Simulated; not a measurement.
# Timings for CHFO: HF and r²SCAN

CHFO (SMILES [CH-]1O[F+]1) has 4 atoms, and is taken here as neutral and with spin multiplicity 1. A run at the r²SCAN-D4/def2-SVP level (47 basis functions) finished in 0.72 s, on 1 thread of an Arm Neoverse V2. Every run below took under ten seconds.

Neighbour distances: O–F 1.40 Å, C–F 1.56 Å, C–O 1.43 Å, C–H 1.11 Å. Single points, run with an electronic-structure code. Each run used 1 thread of an Arm Neoverse V2.
- r²SCAN-D4 (def2-SVP, 47 functions; no search from other starts): 0.72 s; energy −213.17166 hartree, HOMO–LUMO gap 1.29 eV
- HF (STO-3G, 16 functions): 0.06 s; energy −209.62589 hartree

No ratio is drawn from the two times, since the runs differ in settings.

The r²SCAN-D4/def2-SVP run was launched with `dft run input.yaml --threads 1 --pin off --max-ram 2610MiB --events-out events.jsonl --progress --plain --runs-dir runs`.

Times are wall-clock times, each measured once on a host shared with other jobs, which makes it rough. The program was a development build of December 2026, and later builds may differ in speed. Unless noted, its times include a search for a lower state from other starts. Results belong to these settings; their convergence is not shown here.
